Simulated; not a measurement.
# C2H7AlOS at 3 levels of theory: results, times and hardware

C2H7AlOS has 12 atoms, and is taken here as neutral and with spin multiplicity 1. A run at the CCSD(T)/def2-SVP level (113 basis functions) finished in 17 s, on 2 threads of an Intel Xeon at 2.5 GHz (Skylake/Cascade Lake). Every run below took under a minute.

Neighbour distances include: Al–S 2.22 Å, Al–O 2.01 Å, Al–C 1.96 Å, C–O 1.52 Å. Single points, computed with an electronic-structure code. Hardware for each run: 2 threads of an Intel Xeon at 2.5 GHz (Skylake/Cascade Lake).
- MP2 (def2-TZVPP, 275 functions; 13 frozen orbitals): 17 s; energy −795.10054 hartree, correlation energy −0.85083 hartree
- CCSD(T) (def2-SVP, 113 functions; 13 frozen orbitals): 17 s; energy −794.59084 hartree, correlation energy −0.74576 hartree

No ratio is drawn from the two times, since the runs differ in settings.

Another geometry was used too. Neighbour distances include: Al–S 2.21 Å, Al–O 1.88 Å, Al–C 1.98 to 2.00 Å, C–O 1.50 Å. Single point, computed with an electronic-structure code. Settings: def2-SVP (113 functions); no search from other starts. r²SCAN-D4 took 3.9 s on 2 threads of an Intel Xeon at 2.5 GHz (Skylake/Cascade Lake). Result: energy −795.84889 hartree, HOMO–LUMO gap 5.91 eV.

The CCSD(T)/def2-SVP run was launched with `dft run input.yaml --threads 2 --pin off --max-ram 5220MiB --events-out events.jsonl --progress --plain --runs-dir runs`.

Each time is the wall time of a single run on a shared host, where other jobs can slow it. The times of the program are those of a development build of December 2026. Unless noted, its times include a search for a lower state from other starts. The results hold for the settings shown, and need not be converged.
